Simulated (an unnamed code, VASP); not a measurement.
# CdSi22O48: results and run times by method

The system is a supercell of composition CdSi22O48. A run at the r²SCAN level (71 atoms, 1×1×1 shifted k mesh) took 5.2 s in the unnamed code, on one NVIDIA GB200 GPU and 8 threads of an Arm Neoverse V2.

Cell: 71 atoms, edges of 8.389, 8.389 and 8.036 Å, angles of 90°, 7.96 Å³ per atom. Single point with forces, populations and analysis of states, run with the unnamed code. Settings: plane waves to 500 eV with PAW; a 1×1×1 shifted k mesh; spin-polarised; symmetry off. r²SCAN took 5.2 s on one NVIDIA GB200 GPU and 8 threads of an Arm Neoverse V2. Result: gap 0.33 eV, largest force 0.496 eV/Å, net moment 2.00 μB.

Cell: 71 atoms, edges of 8.389, 8.389 and 8.036 Å, angles of 90°, 7.96 Å³ per atom. Its atoms' positions may differ from those above. Single point with forces, stress and populations, run with VASP 6.6.1. Settings: plane waves to 520 eV with PAW (Cd, O, Si); a 1×1×1 shifted k mesh; spin-polarised; symmetry off; PBEsol. Result: pressure 7.9 GPa, largest force 0.224 eV/Å, net moment 2.43 μB.

A busy host probably lengthened the run of PBEsol.

The r²SCAN run was launched with `dft run in.yaml --threads 8 --pin off --max-ram 118750MiB --runs-dir r --events-out ev --progress --plain --backend cuda --devices 0, --max-vram 170GiB`.

Each time is the wall time of a single run on a shared host, where other jobs can slow it. Other jobs may have used the GPU too. The unnamed code was a development build of December 2026, and later builds may differ in speed. With spin, its times can include a search for a lower state. Gaps lie between the cell's highest filled and lowest empty level on the k mesh. The 1×1×1 mesh is coarse, and a denser one would cost more. Some runs may not have reached the lowest state. Results belong to these settings; their convergence is not shown here.
